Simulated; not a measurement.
# SiNH3F: results and run times by method

SiNH3F has 6 atoms, and is taken here as neutral and with spin multiplicity 2. A run at the CCSD(T)/def2-SVP level (61 basis functions) needed 5.4 s, on 1 thread of an Arm Neoverse V1.

Neighbour distances: Si–F 1.63 Å, Si–N 1.74 Å, Si–H 1.49 Å, N–H 1.03 Å. Single points, run with an electronic-structure code. Settings: def2-SVP (61 functions); unrestricted. Each run used 1 thread of an Arm Neoverse V1.

| Method | Energy (hartree) | Correlation energy (hartree) | Wall time | Notes |
| --- | --- | --- | --- | --- |
| BLYP | −445.64139 | – | 2.3 s |  |
| PBE | −445.35617 | – | 2.4 s |  |
| r²SCAN | −445.57729 | – | 5.4 s |  |
| HF | −444.37974 | – | 1.1 s |  |
| B3LYP | −445.69645 | – | 2.7 s |  |
| PBE0-D4 | −445.39381 | – | 2.7 s |  |
| ωB97M-V | −445.60011 | – | 13 s |  |
| B2PLYP | −445.41753 | – | 3.3 s | 7 frozen orbitals |
| MP2 | −444.79498 | −0.41524 | 1.3 s | 7 frozen orbitals |
| RPA@PBE | −445.03160 | −0.69015 | 4.8 s | 7 frozen orbitals |
| CCSD(T) | −444.83579 | −0.45604 | 5.4 s | 7 frozen orbitals |

No ratio to PBE is drawn for the higher levels, because of different settings or searches for a lower state. MP2 gives 91 % of the correlation energy of CCSD(T).

The CCSD(T) run was launched with `dft run job.yaml --threads 1 --pin off --max-ram 3480MiB --events-out events.jsonl --progress --plain --runs-dir runs`.

Times are wall-clock times, each measured once on a shared host, where other jobs can slow it. The program was a development build of December 2026, and later builds may differ in speed. Unless noted, its times include a search for a lower state from other starts. Results belong to these settings; their convergence is not shown here.
